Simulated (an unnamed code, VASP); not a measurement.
# Nb16 at 2 levels of theory: results, times and hardware

The system is an interface cell of composition Nb16. A relaxation of the atoms and part of the cell at the r²SCAN+rVV10 level (16 atoms, 9×7×3 k mesh) finished in 5.0 min in the unnamed code, on 4 threads of an Intel Xeon Platinum 8259CL (Cascade Lake).

Starting cell: 16 atoms, edges of 2.854, 4.661 and 22.011 Å, angles of 90°. Relaxation of the atoms and part of the cell, computed with the unnamed code. Settings: plane waves to 500 eV with PAW (an earlier set); a 9×7×3 k mesh; no spin polarisation. r²SCAN+rVV10 took 5.0 min on 4 threads of an Intel Xeon Platinum 8259CL (Cascade Lake). Result: no gap.

Another structure of this composition: 16 atoms, edges of 2.834, 4.628 and 21.342 Å, angles of 90°. Single point with forces, stress and fields on a grid, computed with VASP 6.6.1. Settings: plane waves to 400 eV with PAW (Nb_sv); an 8×5×2 k mesh; no spin polarisation; PBEsol. Result: no gap.

The r²SCAN+rVV10 run was launched with `dft run input.yaml --threads 4 --pin off --max-ram 10240MiB --backend cpu --events-out ev --progress --plain --runs-dir out`.

Each time is the wall time of a single run on a shared host, where other jobs can slow it. The times of the unnamed code are those of a development build of December 2026. The results hold for the settings shown, and need not be converged.
